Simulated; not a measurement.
C2H3GaMg at 2 levels of theory: results, times and hardware

C2H3GaMg has 7 atoms, and is taken here as neutral and with spin multiplicity 1. A run at the r²SCAN-D4/def2-SVP level (93 basis functions) finished in 3.6 s, on 2 threads of an Intel Xeon at 2.5 GHz (Skylake/Cascade Lake). Every run below took under ten seconds.

Neighbour distances include: Mg–Ga 2.85 Å, Mg–C 2.07 Å, C–C 1.21 Å, Mg–H 1.61 Å. No bond of normal length joins C2H2GaMg and H, which come within 1.96 Å. Single points, run with an electronic-structure code. Hardware for each run: 2 threads of an Intel Xeon at 2.5 GHz (Skylake/Cascade Lake).

Method     Basis                    Energy (hartree)  HOMO–LUMO gap (eV)  Wall time  Notes
r²SCAN-D4  def2-SVP (93 functions)  −2202.33609       1.98                3.6 s      no search from other starts
HF         STO-3G (40 functions)    −2174.30206       –                   3.6 s

No ratio is drawn from the two times, since the runs differ in settings.

The r²SCAN-D4/def2-SVP run was launched with:
    dft run input.yaml --threads 2 --pin off --max-ram 4350MiB --events-out events.jsonl --progress --plain --runs-dir runs

Each time is the wall time of a single run on a host shared with other jobs, which makes it rough. The times of the program are those of a development build of December 2026. Unless noted, its times include a search for a lower state from other starts. The results hold for the settings shown, and need not be converged.
